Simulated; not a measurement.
# The cost of calculations on CHBCa

CHBCa has 4 atoms, and is taken here as neutral and with spin multiplicity 1. A run at the r²SCAN-D4/def2-SVP level (57 basis functions) needed 2.3 s, on 1 thread of an AMD EPYC 7R43 (Zen 3). Every run below took under ten seconds.

Neighbour distances: Ca–C 2.31 Å, Ca–B 2.37 Å, B–C 1.33 Å, Ca–H 1.76 Å. Single points, run with an electronic-structure code. Hardware for each run: 1 thread of an AMD EPYC 7R43 (Zen 3).

| Method | Basis | Energy (hartree) | Wall time | Notes |
| --- | --- | --- | --- | --- |
| r²SCAN-D4 | def2-SVP (57 functions) | −740.65336 | 2.3 s | no search from other starts |
| HF | STO-3G (24 functions) | −731.94083 | 0.22 s |  |

No cost ratio is given, since the runs differ in settings.

The r²SCAN-D4/def2-SVP run was launched with `dft run input.yaml --threads 1 --pin off --max-ram 2610MiB --events-out events.jsonl --progress --plain --runs-dir runs`.

Each time is the wall time of a single run on a host shared with other jobs, which makes it rough. The program was a development build of December 2026, and later builds may differ in speed. Unless noted, its times include a search for a lower state from other starts. Results belong to these settings; their convergence is not shown here.
